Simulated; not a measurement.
# The cost of calculations on C4H5BBrN

C4H5BBrN (SMILES Bc1ccc(Br)[nH]1) has 12 atoms, and is taken here as neutral and with spin multiplicity 1. A run at the CCSD(T)/def2-SVP level (141 basis functions) finished in 81 s, on 2 threads of an Intel Xeon at 2.5 GHz (Skylake/Cascade Lake). Every run below took under five minutes.

Neighbour distances include: C–Br 1.86 Å, C–N 1.35 to 1.40 Å, C–C 1.40 to 1.41 Å, B–C 1.51 Å. Single points, computed with an electronic-structure code. Each one ran with 2 threads of an Intel Xeon at 2.5 GHz (Skylake/Cascade Lake).
- MP2 (def2-TZVPP, 304 functions; 15 frozen orbitals): 35 s; energy −2807.20795 hartree, correlation energy −1.21512 hartree
- CCSD(T) (def2-SVP, 141 functions; 15 frozen orbitals): 81 s; energy −2806.49683 hartree, correlation energy −1.07666 hartree

No ratio is drawn from the two times, since the runs differ in settings.

Another geometry was used too. Neighbour distances include: C–Br 1.88 Å, C–N 1.34 to 1.38 Å, C–C 1.38 to 1.40 Å, B–C 1.51 Å. Single point, computed with an electronic-structure code. Settings: def2-SVP (141 functions); no search from other starts. r²SCAN-D4 took 5.1 s on 2 threads of an Intel Xeon at 2.5 GHz (Skylake/Cascade Lake). Result: energy −2808.54596 hartree, HOMO–LUMO gap 3.69 eV.

The CCSD(T)/def2-SVP run was launched with `dft run input.yaml --threads 2 --pin off --max-ram 5220MiB --events-out events.jsonl --progress --plain --runs-dir runs`.

Each time is the wall time of a single run on a host shared with other jobs, which makes it rough. The times of the program are those of a development build of December 2026. Unless noted, its times include a search for a lower state from other starts. The results hold for the settings shown, and need not be converged.
